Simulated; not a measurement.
# C2H2S: results and run times by method

C2H2S (SMILES C=[C][S-]) has 5 atoms, and is taken here with a charge of −1 and with spin multiplicity 4, which need not be its ground state. A run at the full CI/STO-3G level (21 basis functions) needed 36 s, on 1 thread of an Arm Neoverse V2. Every run below took under a minute.

Neighbour distances: C–S 1.66 Å, C–C 1.32 Å, C–H 1.09 to 1.10 Å. Single points, computed with an electronic-structure code. Settings: STO-3G (21 functions); unrestricted. Each run used 1 thread of an Arm Neoverse V2.

| Method | Energy (hartree) | Correlation energy (hartree) | Wall time | Notes |
| --- | --- | --- | --- | --- |
| PBE | −469.56053 | – | 1.7 s |  |
| revPBE | −469.76183 | – | 1.7 s |  |
| r²SCAN | −469.80124 | – | 4.8 s |  |
| HF | −468.74386 | – | 0.18 s |  |
| B3LYP | −469.84855 | – | 1.7 s |  |
| PBE0 | −469.63510 | – | 1.6 s |  |
| ωB97M-V | −469.85799 | – | 23 s |  |
| B2PLYP | −469.54104 | – | 2.0 s | 7 frozen orbitals |
| MP2 | −468.82728 | −0.08342 | 0.20 s | 7 frozen orbitals |
| RPA@PBE | −468.92898 | −0.20324 | 1.9 s | 7 frozen orbitals |
| full CI | −468.85957 | – | 36 s | 7 frozen orbitals |

No ratio to PBE is drawn for the higher levels, because of searches for a lower state.

The full CI run was launched with `dft run job.yaml --threads 1 --pin off --max-ram 2610MiB --events-out events.jsonl --progress --plain --runs-dir runs`.

Times are wall-clock times, each measured once on a shared host, where other jobs can slow it. The times of the program are those of a development build of December 2026. Unless noted, its times include a search for a lower state from other starts. The results hold for the settings shown, and need not be converged.
